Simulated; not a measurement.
# Timings for C3H11B: PBE, CCSD(T) and more

C3H11B has 15 atoms, and is taken here as neutral and with spin multiplicity 1. A run at the CCSD(T)/def2-TZVPP level (278 basis functions) took 3.1 min, on 4 threads of an Arm Neoverse V1. Every run below took under five minutes.

Neighbour distances: C–C 1.52 Å, B–C 1.55 Å, C–H 1.09 to 1.11 Å, B–H 1.20 Å. No bond of normal length joins C2H7B and CH4, which come within 2.66 Å. The geometry need not be a minimum. Single points, computed with an electronic-structure code. Hardware for each run: 4 threads of an Arm Neoverse V1.

| Method | Basis | Energy (hartree) | Correlation energy (hartree) | HOMO–LUMO gap (eV) | Wall time | Notes |
| --- | --- | --- | --- | --- | --- | --- |
| BLYP-D4 | def2-TZVPP (278 functions) | −145.73248 | – | – | 2.1 s |  |
| PBE-D4 | def2-TZVPP (278 functions) | −145.58819 | – | – | 2.1 s |  |
| B97M-V | def2-TZVPP (278 functions) | −145.83153 | – | – | 9.0 s |  |
| r²SCAN-D4 | def2-TZVPP (278 functions) | −145.71593 | – | – | 3.8 s |  |
| HF | STO-3G (31 functions) | −142.96691 | – | – | 0.10 s |  |
| B3LYP-D4 | def2-TZVPP (278 functions) | −145.85220 | – | – | 2.5 s |  |
| PBE0-D4 | def2-TZVPP (278 functions) | −145.62643 | – | 7.70 | 2.6 s |  |
| ωB97M-V | def2-TZVPP (278 functions) | −145.70687 | – | – | 8.5 s |  |
| B2PLYP | def2-TZVPP (278 functions) | −145.66400 | – | – | 5.5 s | 4 frozen orbitals |
| MP2 | def2-QZVPP (558 functions) | −145.43689 | −0.70340 | – | 29 s | 4 frozen orbitals |
| RPA@PBE | def2-TZVPP (278 functions) | −145.87557 | −1.18596 | – | 5.5 s | 4 frozen orbitals |
| CCSD(T) | def2-TZVPP (278 functions) | −145.47520 | −0.74930 | – | 3.1 min | 4 frozen orbitals |

At the same numerical settings on the same kind of machine, B2PLYP/def2-TZVPP took about 2.7 times as long as PBE-D4/def2-TZVPP, RPA@PBE/def2-TZVPP about 2.7 times and CCSD(T)/def2-TZVPP about 89 times. No ratio to PBE-D4/def2-TZVPP is drawn for MP2/def2-QZVPP, since the runs differ in settings.

The CCSD(T)/def2-TZVPP run was launched with `dft run in.yaml --threads 4 --pin off --events-out ev --progress --plain --max-ram 9574MiB`.

Times are wall-clock times, each measured once on a shared host, where other jobs can slow it. The program was a development build of December 2026, and later builds may differ in speed. Unless noted, its times include a search for a lower state from other starts. The results hold for the settings shown, and need not be converged.
